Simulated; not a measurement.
# What PBE and CCSD(T) cost for LiSiH3Se

LiSiH3Se has 6 atoms, and is taken here as neutral and with spin multiplicity 1. A run at the CCSD(T)/def2-TZVPP level (151 basis functions) took 32 s, on 2 threads of an Arm Neoverse V1.

Neighbour distances include: Si–Se 2.20 Å, Li–Se 2.31 Å, Li–Si 2.63 Å, Si–H 1.62 Å. No bond of normal length joins LiSiHSe and H2, which come within 2.00 Å. Single points, run with an electronic-structure code. Settings: def2-TZVPP (151 functions). Each one ran with 2 threads of an Arm Neoverse V1.
- PBE-D4: 2.2 s; energy −2699.86628 hartree
- r²SCAN-D4: 4.5 s; energy −2700.35379 hartree
- B3LYP-D4: 2.9 s; energy −2700.47666 hartree
- PBE0-D4: 2.6 s; energy −2699.97296 hartree, HOMO–LUMO gap 3.89 eV
- ωB97M-V: 11 s; energy −2700.22621 hartree
- CCSD(T) (14 frozen orbitals): 32 s; energy −2698.49850 hartree, correlation energy −0.50118 hartree

At the same numerical settings on the same kind of machine, r²SCAN-D4 took about 2.1 times as long as PBE-D4, ωB97M-V about 4.9 times and CCSD(T) about 15 times.

The CCSD(T) run was launched with `dft run in.yaml --threads 2 --pin off --events-out ev --progress --plain --max-ram 4352MiB`.

Each time is the wall time of a single run on a shared host, where other jobs can slow it. The times of the program are those of a development build of December 2026. Unless noted, its times include a search for a lower state from other starts. The results hold for the settings shown, and need not be converged.
